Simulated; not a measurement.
TiF at 11 levels of theory: results, times and hardware

TiF has 2 atoms, and is taken here with a charge of +1 and with spin multiplicity 3, which need not be its ground state. A run at the CCSDT(Q)/def2-TZVPP level (95 basis functions) finished in 21 s, on one NVIDIA H100 GPU and 2 threads of an AMD EPYC 7R13 (Zen 3). Every run below took under five minutes.

Neighbour distances: Ti–F 1.74 Å. Single points, run with an electronic-structure code.

Method    Basis                       Energy (hartree)  Correlation energy (hartree)  Wall time  Hardware                                            Notes
PBE       def2-TZVPP (95 functions)   −948.76415        –                             10 s       1 × NVIDIA H100 + 2 threads, AMD EPYC 7R13 (Zen 3)  unrestricted
r²SCAN    def2-TZVPP (95 functions)   −949.01291        –                             13 s       1 × NVIDIA H100 + 2 threads, AMD EPYC 7R13 (Zen 3)  unrestricted
HF        def2-TZVPP (95 functions)   −947.72738        –                             9.0 s      1 thread, AMD EPYC 7R13 (Zen 3)                     unrestricted
B3LYP     def2-TZVPP (95 functions)   −949.10122        –                             5.5 s      1 × NVIDIA H100 + 2 threads, AMD EPYC 7R13 (Zen 3)  unrestricted
PBE0      def2-TZVPP (95 functions)   −948.79210        –                             4.1 s      1 × NVIDIA H100 + 2 threads, AMD EPYC 7R13 (Zen 3)  unrestricted
ωB97M-V   def2-TZVPP (95 functions)   −949.01008        –                             7.0 s      1 × NVIDIA H100 + 2 threads, AMD EPYC 7R13 (Zen 3)  unrestricted
PBE-QIDH  def2-TZVPP (95 functions)   −948.57578        –                             3.7 s      1 × NVIDIA H100 + 2 threads, AMD EPYC 7R13 (Zen 3)  10 frozen orbitals; unrestricted
RPA@PBE   def2-TZVPP (95 functions)   −948.17205        −0.50399                      7.5 s      1 × NVIDIA H100 + 2 threads, AMD EPYC 7R13 (Zen 3)  10 frozen orbitals; unrestricted
CCSD(T)   def2-TZVPP (95 functions)   −948.03357        −0.30618                      20 s       1 × NVIDIA H100 + 2 threads, AMD EPYC 7R13 (Zen 3)  10 frozen orbitals; unrestricted
CCSD(T)   def2-QZVPP (150 functions)  −948.08085        −0.33227                      63 s       1 × NVIDIA H100 + 2 threads, AMD EPYC 7R13 (Zen 3)  10 frozen orbitals; unrestricted
CCSDT(Q)  def2-TZVPP (95 functions)   −948.03448        −0.30709                      21 s       1 × NVIDIA H100 + 2 threads, AMD EPYC 7R13 (Zen 3)  10 frozen orbitals; unrestricted
CCSDTQ    def2-SVP (45 functions)     −947.71631        −0.23088                      79 s       1 × NVIDIA H100 + 2 threads, AMD EPYC 7R13 (Zen 3)  10 frozen orbitals; restricted open-shell

No ratio to PBE/def2-TZVPP is drawn for the higher levels, because of different settings or searches for a lower state. CCSDT(Q)/def2-TZVPP lies 0.91 millihartree below CCSD(T)/def2-TZVPP.

The CCSDT(Q)/def2-TZVPP run was launched with:
    dft run in.yaml --threads 2 --pin off --events-out ev --progress --plain --max-ram 16896MiB --backend cuda --devices 0, --max-vram 18GiB

Times are wall-clock times, each measured once on a shared host, where other jobs can slow it. Other jobs may have used the GPU too. The times of the program are those of a development build of December 2026. Unless noted, its times include a search for a lower state from other starts. The results hold for the settings shown, and need not be converged.
